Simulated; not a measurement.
# Timings for ZnSnP2: PBEsol and r²SCAN

The system is a crystal of composition ZnSnP2. A relaxation of cell and atoms at the r²SCAN+rVV10 level (4 atoms, 6×6×4 k mesh) needed 40 s, on 2 threads of an Intel Xeon at 2.7 GHz. Every run below took under five minutes.

Starting cell: 4 atoms, space group P4/mmm, edges of 3.736, 3.736 and 5.281 Å, angles of 90°, 18.43 Å³ per atom. Relaxation of cell and atoms, computed with an electronic-structure code. Further output: fields on a grid. Settings: plane waves to 500 eV with PAW; a 6×6×4 k mesh; no spin polarisation. r²SCAN+rVV10 took 40 s on 2 threads of an Intel Xeon at 2.7 GHz. Result: relaxed volume 18.64 Å³/atom, no gap.

Starting cell: 8 atoms, space group P1, edges of 7.348, 3.756 and 5.261 Å, angles of 90.6°, 89.8° and 90.7°, 18.15 Å³ per atom. Relaxation of cell and atoms, computed with an electronic-structure code. Settings: plane waves to 420 eV with PAW; a 2×6×4 k mesh; no spin polarisation. PBEsol took 2.3 min on 2 threads of an Intel Xeon at 2.7 GHz. Result: relaxed volume 18.86 Å³/atom, no gap.

The r²SCAN+rVV10 run was launched with `dft run input.yaml --threads 2 --pin off --max-ram 2211MiB --backend cpu --events-out ev --progress --plain --runs-dir out`.

Each time is the wall time of a single run on a shared host, where other jobs can slow it. The times of the program are those of a development build of December 2026. Results belong to these settings; their convergence is not shown here.
